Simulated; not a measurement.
# The cost of calculations on CH3OSe

CH3OSe has 6 atoms, and is taken here with a charge of −1 and with spin multiplicity 1. A run at the CCSD(T)/def2-TZVPPD level (185 basis functions) finished in 82 s, on 2 threads of an Arm Neoverse V1. Every run below took under five minutes.

Neighbour distances include: Se–O 2.21 Å, C–Se 1.78 Å, Se–H 1.48 Å, O–H 0.96 Å. Single points, computed with an electronic-structure code. Settings: def2-TZVPPD (185 functions). Hardware for each run: 2 threads of an Arm Neoverse V1.
- PBE-D4: 2.2 s; energy −2516.15668 hartree
- r²SCAN-D4: 4.3 s; energy −2516.56211 hartree
- B3LYP-D4: 3.3 s; energy −2516.68120 hartree
- PBE0-D4: 2.8 s; energy −2516.21687 hartree, HOMO–LUMO gap 4.21 eV
- ωB97M-V: 11 s; energy −2516.44496 hartree
- CCSD(T) (11 frozen orbitals): 82 s; energy −2514.98680 hartree, correlation energy −0.78310 hartree

At the same numerical settings on the same kind of machine, r²SCAN-D4 took about 2.0 times as long as PBE-D4, ωB97M-V about 5.1 times and CCSD(T) about 38 times.

The CCSD(T) run was launched with `dft run in.yaml --threads 2 --pin off --events-out ev --progress --plain --max-ram 4352MiB`.

Each time is the wall time of a single run on a shared host, where other jobs can slow it. The program was a development build of December 2026, and later builds may differ in speed. Unless noted, its times include a search for a lower state from other starts. The results hold for the settings shown, and need not be converged.
